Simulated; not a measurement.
How long does HSE06 take for Mg27Zn5O32?

The system is a periodic cell of composition Mg27Zn5O32. A run at the HSE06 level (64 atoms, 1×1×1 k mesh) needed 47 s, on one NVIDIA H100 GPU and 2 threads of an AMD EPYC 7R13 (Zen 3). Every run below took under a minute.

Cell: 64 atoms, space group P1, edges of 8.495 Å, angles of 90°, 9.58 Å³ per atom. Single points with forces, populations and analysis of states, run with an electronic-structure code. Settings: a 1×1×1 k mesh; no spin polarisation. Hardware for each run: one NVIDIA H100 GPU and 2 threads of an AMD EPYC 7R13 (Zen 3).

Method  Basis        Gap (eV)  Largest force (eV/Å)  Wall time
r²SCAN  PAW, 500 eV  3.48      5.100                 15 s
HSE06   PAW, 420 eV  4.53      5.034                 47 s

No ratio is drawn from the two times, since the runs differ in settings. The forces show that the atoms are well away from equilibrium.

The HSE06 run was launched with:
    dft run in.yaml --threads 2 --pin off --max-ram 30400MiB --runs-dir r --events-out ev --progress --plain --backend cuda --devices 0, --max-vram 18GiB

Each time is the wall time of a single run on a host shared with other jobs, which makes it rough. Other jobs may have used the GPU too. The times of the program are those of a development build of December 2026. Gaps are read on the k mesh, which can miss the band edges. The 1×1×1 mesh is coarse, and a denser one would cost more. Results belong to these settings; their convergence is not shown here.
